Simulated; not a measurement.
# Timings for GeSe5: PBE, RPA@PBE and more

GeSe5 has 6 atoms, and is taken here as neutral and with spin multiplicity 1. A run at the RPA@PBE/def2-TZVP level (288 basis functions) finished in 13 s, on 4 threads of an Arm Neoverse V2, building on an earlier run. Every run below took under a minute.

Neighbour distances: Se–Se 2.33 to 2.40 Å, Ge–Se 2.18 to 2.39 Å. Single points, computed with an electronic-structure code. Settings: no search from other starts. Each run used 4 threads of an Arm Neoverse V2.

| Method | Basis | Energy (hartree) | Correlation energy (hartree) | HOMO–LUMO gap (eV) | Dipole (D) | Wall time | Notes |
| --- | --- | --- | --- | --- | --- | --- | --- |
| PBE-D4 | def2-TZVP (288 functions) | −14082.84956 | – | 2.02 | 2.66 | 7.5 s | started from an earlier run; also forces |
| B97M-V | def2-TZVP (288 functions) | −14082.33223 | – | 2.54 | – | 22 s | started from an earlier run |
| r²SCAN-D4 | def2-TZVP (288 functions) | −14084.87000 | – | 2.32 | – | 13 s | started from an earlier run |
| HF | 6-31G (162 functions) | −14072.50021 | – | 8.88 | – | 4.1 s |  |
| B3LYP-D4 | 6-31G (162 functions) | −14082.93082 | – | 3.24 | – | 6.0 s |  |
| PBE0-D4 | def2-TZVP (288 functions) | −14083.26280 | – | 3.81 | – | 21 s | started from an earlier run |
| B2PLYP | def2-TZVP (288 functions) | −14082.66589 | – | – | – | 26 s | 54 frozen orbitals; started from an earlier run |
| MP2 | def2-TZVP (288 functions) | −14076.27936 | −1.56811 | – | – | 22 s | 54 frozen orbitals; started from an earlier run |
| RPA@PBE | def2-TZVP (288 functions) | −14076.88291 | −2.30447 | – | – | 13 s | 54 frozen orbitals; started from an earlier run |

With matching settings and hardware, B3LYP-D4/6-31G took about 1.5 times as long as HF/6-31G. No ratio to HF/6-31G is drawn for the other higher levels, since the runs differ in settings.

The RPA@PBE/def2-TZVP run was launched with `dft run in.yaml --threads 4 --pin off --events-out ev --progress --plain --max-ram 4787MiB`.

Each time is the wall time of a single run on a shared host, where other jobs can slow it. The program was a development build of December 2026, and later builds may differ in speed. Results belong to these settings; their convergence is not shown here.
